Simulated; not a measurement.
# How long does PBE0 take for CH6CuNO3S?

CH6CuNO3S has 13 atoms, and is taken here with a charge of +2 and with spin multiplicity 1. A run at the PBE0-D4/def2-TZVP level (273 basis functions) needed 7.5 s, on 4 threads of an Arm Neoverse V2. Every run below took under a minute.

Neighbour distances include: Cu–O 2.01 to 2.10 Å, Cu–N 1.88 Å, C–S 1.60 Å, C–N 1.21 Å. Single points, computed with an electronic-structure code. Settings: def2-TZVP (273 functions); no search from other starts. Hardware for each run: 4 threads of an Arm Neoverse V2.

| Method | Energy (hartree) | HOMO–LUMO gap (eV) | Wall time | Notes |
| --- | --- | --- | --- | --- |
| PBE-D4 | −2359.60566 | – | 3.5 s | started from an earlier run |
| PBE0-D4 | −2359.59023 | 1.60 | 7.5 s |  |
| r²SCAN0-D4 | −2360.00677 | 1.70 | 12 s | started from an earlier run |

No ratio to PBE-D4 is drawn for PBE0-D4 or r²SCAN0-D4, because of different settings or a start from an earlier run.

The PBE0-D4 run was launched with `dft run in.yaml --threads 4 --pin off --events-out ev --progress --plain --max-ram 4787MiB`.

Each time is the wall time of a single run on a shared host, where other jobs can slow it. The program was a development build of December 2026, and later builds may differ in speed. The results hold for the settings shown, and need not be converged.
